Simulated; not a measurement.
# The cost of calculations on W2F4

W2F4 has 6 atoms, and is taken here as neutral and with spin multiplicity 5, which need not be its ground state. A run at the CCSD(T)/def2-SVP level (120 basis functions) finished in 8.5 s, on one NVIDIA H100 GPU and 2 threads of an AMD EPYC 7R13 (Zen 3), building on an earlier run.

Neighbour distances: W–W 2.38 Å, W–F 1.89 Å. Single points, run with an electronic-structure code. Settings: unrestricted; no search from other starts; core potential; started from an earlier run.

| Method | Basis | Energy (hartree) | Correlation energy (hartree) | Wall time | Hardware | Notes |
| --- | --- | --- | --- | --- | --- | --- |
| PBE-D4 | def2-TZVP (204 functions) | −533.59836 | – | 7.5 s | 2 threads, AMD EPYC 7R13 (Zen 3) |  |
| r²SCAN-D4 | def2-TZVP (204 functions) | −533.78913 | – | 16 s | 2 threads, AMD EPYC 7R13 (Zen 3) |  |
| PBE0-D4 | def2-TZVP (204 functions) | −533.45153 | – | 30 s | 2 threads, AMD EPYC 7R13 (Zen 3) |  |
| r²SCANh-D4 | def2-TZVP (204 functions) | −533.70595 | – | 44 s | 2 threads, AMD EPYC 7R13 (Zen 3) |  |
| B2PLYP | def2-TZVP (204 functions) | −533.35788 | – | 25 s | 2 threads, AMD EPYC 7R13 (Zen 3) | 4 frozen orbitals |
| MP2 | def2-TZVP (204 functions) | −532.51405 | −1.68724 | 17 s | 2 threads, AMD EPYC 7R13 (Zen 3) | 4 frozen orbitals |
| CCSD(T) | def2-SVP (120 functions) | −531.64033 | −1.36080 | 8.5 s | 1 × NVIDIA H100 + 2 threads, AMD EPYC 7R13 (Zen 3) | 4 frozen orbitals |

No ratio to PBE-D4/def2-TZVP is drawn for the higher levels, because of different hardware or settings or a start from an earlier run. ⟨S²⟩ of the unrestricted determinant reaches 6.61, against 6.00 for a pure spin state. The T1 diagnostic reaches 0.059, so coupled cluster is less dependable here than usual.

The CCSD(T)/def2-SVP run was launched with `dft run in.yaml --threads 2 --pin off --events-out ev --progress --plain --max-ram 32768MiB --backend cuda --devices 0, --max-vram 18GiB`.

Each time is the wall time of a single run on a shared host, where other jobs can slow it. Other jobs may have used the GPU too. The times of the program are those of a development build of December 2026. Results belong to these settings; their convergence is not shown here.
